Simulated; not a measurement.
# Timings for Ti2Se3: PBE and r²SCAN

The system is a crystal of composition Ti2Se3. A run at the r²SCAN level (10 atoms, 6×6×6 k mesh) took 5.0 min, on 1 thread of an Intel Xeon at 2.7 GHz.

Cell: 10 atoms, space group P-31m, edges of 6.238, 6.238 and 6.062 Å, angles of 90°, 90° and 120°, 20.43 Å³ per atom. Single points with forces, stress and populations, computed with an electronic-structure code. Settings: a 6×6×6 k mesh; spin-polarised. Each run used 1 thread of an Intel Xeon at 2.7 GHz.

| Method | Basis | Gap (eV) | Pressure (GPa) | Largest force (eV/Å) | Net moment (μB) | Wall time | Notes |
| --- | --- | --- | --- | --- | --- | --- | --- |
| PBE | PAW, 420 eV | none | 0.0 | 0.003 | 1.07 | 7.5 min | also bands on a path, DOS and Bader charges |
| r²SCAN | PAW, 500 eV | none | −0.1 | 0.214 | 2.21 | 5.0 min |  |

No ratio is drawn from the two times, since the runs differ in settings.

The r²SCAN run was launched with `dft run input.yaml --threads 1 --pin off --max-ram 2560MiB --backend cpu --events-out ev --progress --plain --runs-dir out`.

Each time is the wall time of a single run on a shared host, where other jobs can slow it. The times of the program are those of a development build of December 2026. With spin, its times can include a search for a lower state. Some runs may not have reached the lowest state. The results hold for the settings shown, and need not be converged.
